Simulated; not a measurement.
# AlGeH2Cl2 at 2 levels of theory: results, times and hardware

AlGeH2Cl2 has 6 atoms, and is taken here as neutral and with spin multiplicity 2. A run at the r²SCAN-D4/def2-SVP level (96 basis functions) finished in 1.8 s, on 2 threads of an Intel Xeon Gold 6455B (Sapphire Rapids). Every run below took under ten seconds.

Neighbour distances: Ge–Cl 2.14 to 2.68 Å, Al–Ge 2.65 Å, Al–Cl 2.10 Å, Al–H 1.55 Å. Single points, run with an electronic-structure code. Settings: unrestricted. Each run used 2 threads of an Intel Xeon Gold 6455B (Sapphire Rapids).

| Method | Basis | Energy (hartree) | Wall time | Notes |
| --- | --- | --- | --- | --- |
| r²SCAN-D4 | def2-SVP (96 functions) | −3240.39070 | 1.8 s | no search from other starts |
| HF | STO-3G (47 functions) | −3201.18066 | 0.36 s |  |

No cost ratio is given, since the runs differ in settings.

The r²SCAN-D4/def2-SVP run was launched with `dft run input.yaml --threads 2 --pin off --max-ram 4350MiB --events-out events.jsonl --progress --plain --runs-dir runs`.

Each time is the wall time of a single run on a host shared with other jobs, which makes it rough. The times of the program are those of a development build of December 2026. Unless noted, its times include a search for a lower state from other starts. Results belong to these settings; their convergence is not shown here.
